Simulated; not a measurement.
# The cost of calculations on C4H5Cl3O

C4H5Cl3O (SMILES O=CCC(Cl)(Cl)CCl) has 13 atoms, and is taken here as neutral and with spin multiplicity 1. A run at the CCSD(T)/def2-SVP level (149 basis functions) took 35 s, on 4 threads of an Arm Neoverse V1. Every run below took under a minute.

Neighbour distances: C–Cl 1.80 to 1.81 Å, C–O 1.20 Å, C–C 1.51 to 1.53 Å, C–H 1.10 to 1.12 Å. Single points, computed with an electronic-structure code. Hardware for each run: 4 threads of an Arm Neoverse V1.
- MP2 (def2-TZVPP, 351 functions; 20 frozen orbitals): 12 s; energy −1609.31675 hartree, correlation energy −1.46628 hartree
- CCSD(T) (def2-SVP, 149 functions; 20 frozen orbitals): 35 s; energy −1608.35262 hartree, correlation energy −1.23981 hartree

No ratio is drawn from the two times, since the runs differ in settings.

Another geometry was used too. Neighbour distances: C–Cl 1.78 to 1.80 Å, C–O 1.19 Å, C–C 1.51 to 1.53 Å, C–H 1.09 to 1.11 Å. Single point, run with an electronic-structure code. Settings: def2-SVP (149 functions); no search from other starts. r²SCAN-D4 took 2.3 s on 4 threads of an Arm Neoverse V1. Result: energy −1610.42582 hartree.

The CCSD(T)/def2-SVP run was launched with `dft run input.yaml --threads 4 --pin off --max-ram 7830MiB --events-out events.jsonl --progress --plain --runs-dir runs`.

Times are wall-clock times, each measured once on a host shared with other jobs, which makes it rough. The program was a development build of December 2026, and later builds may differ in speed. Unless noted, its times include a search for a lower state from other starts. Results belong to these settings; their convergence is not shown here.
